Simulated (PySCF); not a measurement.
# C5H11P at 2 levels of theory: results, times and hardware

C5H11P (SMILES CC(C)C1CP1) has 17 atoms, and is taken here as neutral and with spin multiplicity 1. An NMR calculation at the PBE0/pcSseg-1 level (164 basis functions) needed 30 s in PySCF, on 1 thread of an Arm Neoverse N1. Every run below took under a minute.

Neighbour distances: C–P 1.87 Å, C–C 1.49 to 1.53 Å, P–H 1.43 Å, C–H 1.09 to 1.11 Å. NMR calculations, computed with PySCF 2.14.0 (with in-house routines). Settings: pcSseg-1 (164 functions); density fitting. Each run used 1 thread of an Arm Neoverse N1.
- PBE: 40 s; mean C shielding 151.5 ppm, mean H shielding 30.28 ppm, HOMO–LUMO gap 5.76 eV
- PBE0 (continuum solvent, chloroform; also field gradients): 30 s; mean C shielding 157.8 ppm, mean H shielding 30.32 ppm, HOMO–LUMO gap 7.83 eV

No ratio is drawn from the two times, since the runs differ in settings.

Each time is the wall time of a single run on a host shared with other jobs, which makes it rough. Results belong to these settings; their convergence is not shown here.
